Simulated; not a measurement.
# CH4NNa at 6 levels of theory: results, times and hardware

CH4NNa (SMILES N[CH2][Na]) has 7 atoms, and is taken here as neutral and with spin multiplicity 1. A run at the CCSD(T)/def2-TZVPP level (150 basis functions) finished in 25 s, on 2 threads of an Arm Neoverse V1. Every run below took under a minute.

Neighbour distances: Na–C 2.40 Å, C–N 1.46 Å, N–H 1.01 Å, C–H 1.09 Å. Single points, run with an electronic-structure code. Settings: def2-TZVPP (150 functions). Each one ran with 2 threads of an Arm Neoverse V1.

| Method | Energy (hartree) | Correlation energy (hartree) | HOMO–LUMO gap (eV) | Wall time | Notes |
| --- | --- | --- | --- | --- | --- |
| PBE-D4 | −257.30786 | – | – | 1.8 s |  |
| r²SCAN-D4 | −257.44907 | – | – | 3.8 s |  |
| B3LYP-D4 | −257.56615 | – | – | 1.9 s |  |
| PBE0-D4 | −257.32355 | – | 2.32 | 1.9 s |  |
| ωB97M-V | −257.47126 | – | – | 7.5 s |  |
| CCSD(T) | −257.08847 | −0.62779 | – | 25 s | 3 frozen orbitals |

At the same numerical settings on the same kind of machine, r²SCAN-D4 took about 2.2 times as long as PBE-D4, ωB97M-V about 4.3 times and CCSD(T) about 14 times.

The CCSD(T) run was launched with `dft run in.yaml --threads 2 --pin off --events-out ev --progress --plain --max-ram 4352MiB`.

Times are wall-clock times, each measured once on a host shared with other jobs, which makes it rough. The times of the program are those of a development build of December 2026. Unless noted, its times include a search for a lower state from other starts. Results belong to these settings; their convergence is not shown here.
